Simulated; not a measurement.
# The cost of calculations on C12H15BF4OS

C12H15BF4OS has 34 atoms, and is taken here with a charge of +1 and with spin multiplicity 2. A run at the PBE0-D4/def2-TZVP level (685 basis functions) needed 33 s, on one NVIDIA H100 GPU and 2 threads of an AMD EPYC 7R13 (Zen 3).

Neighbour distances include: C–S 1.84 to 1.86 Å, B–F 1.37 to 1.46 Å, C–O 1.23 Å, C–C 1.40 to 1.53 Å. No bond of normal length joins BF4 and C12H15OS, which come within 1.94 Å. Single points, computed with an electronic-structure code. Settings: def2-TZVP (685 functions); unrestricted; no search from other starts; density fitting. Each one ran with one NVIDIA H100 GPU and 2 threads of an AMD EPYC 7R13 (Zen 3).

| Method | Energy (hartree) | Wall time | Notes |
| --- | --- | --- | --- |
| PBE-D4 | −1362.97199 | 8.0 s | started from an earlier run |
| HF | −1358.24000 | 5.5 s | started from an earlier run |
| PBE0-D4 | −1363.01949 | 33 s |  |

No ratio to PBE-D4 is drawn for PBE0-D4, since the runs differ in settings. ⟨S²⟩ of the unrestricted determinant reaches 1.10, against 0.75 for a pure spin state.

The PBE0-D4 run was launched with `dft run in.yaml --threads 2 --pin off --events-out ev --progress --plain --max-ram 31744MiB --backend cuda --devices 0, --max-vram 18GiB`.

Each time is the wall time of a single run on a host shared with other jobs, which makes it rough. Other jobs may have used the GPU too. The program was a development build of December 2026, and later builds may differ in speed. The results hold for the settings shown, and need not be converged.
